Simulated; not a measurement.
The cost of calculations on BPN

BPN has 3 atoms, and is taken here as neutral and with spin multiplicity 2. A run at the CCSDT(Q)/cc-pVDZ level (46 basis functions) needed 2.0 min, on 1 thread of an Arm Neoverse N1.

Neighbour distances: P–N 1.54 Å. No bond of normal length joins B and PN, which come within 4.51 Å. The geometry need not be a minimum. Single points, run with an electronic-structure code. Settings: cc-pVDZ (46 functions). Each one ran with 1 thread of an Arm Neoverse N1.

Method          Energy (hartree)  Correlation energy (hartree)  Dipole (D)  Wall time  Notes
PBE             −420.45710        –                             –           18 s       unrestricted
r²SCAN          −420.64027        –                             2.55        2.0 min    unrestricted; also forces
HF              −419.68798        –                             –           5.5 s      unrestricted
B3LYP           −420.74026        –                             –           19 s       unrestricted
HSE06           −420.46995        –                             –           26 s       unrestricted
ωB97X-V         −420.63383        –                             –           2.4 min    unrestricted
B2PLYP          −420.52448        –                             –           53 s       7 frozen orbitals; unrestricted
MP2             −419.93934        −0.25136                      –           11 s       7 frozen orbitals; unrestricted
RPA@PBE         −420.19473        −0.54877                      –           29 s       7 frozen orbitals; unrestricted
SC-NEVPT2(3,3)  −419.99624        –                             –           14 s       frozen core; restricted open-shell
CCSD(T)         −420.04292        −0.38030                      –           35 s       7 frozen orbitals; restricted open-shell; also forces
CCSDT(Q)        −420.04606        −0.38344                      –           2.0 min    7 frozen orbitals; restricted open-shell

No ratio to PBE is drawn for the higher levels, because of different settings or searches for a lower state. ⟨S²⟩ of the unrestricted determinant reaches 1.70, against 0.75 for a pure spin state. CCSDT(Q) lies 3.14 millihartree below CCSD(T).

The CCSDT(Q) run was launched with:
    dft run in.yaml --threads 1 --pin off --events-out ev --progress --plain --max-ram 2393MiB

Each time is the wall time of a single run on a host shared with other jobs, which makes it rough. The times of the program are those of a development build of December 2026. Unless noted, its times include a search for a lower state from other starts. Results belong to these settings; their convergence is not shown here.
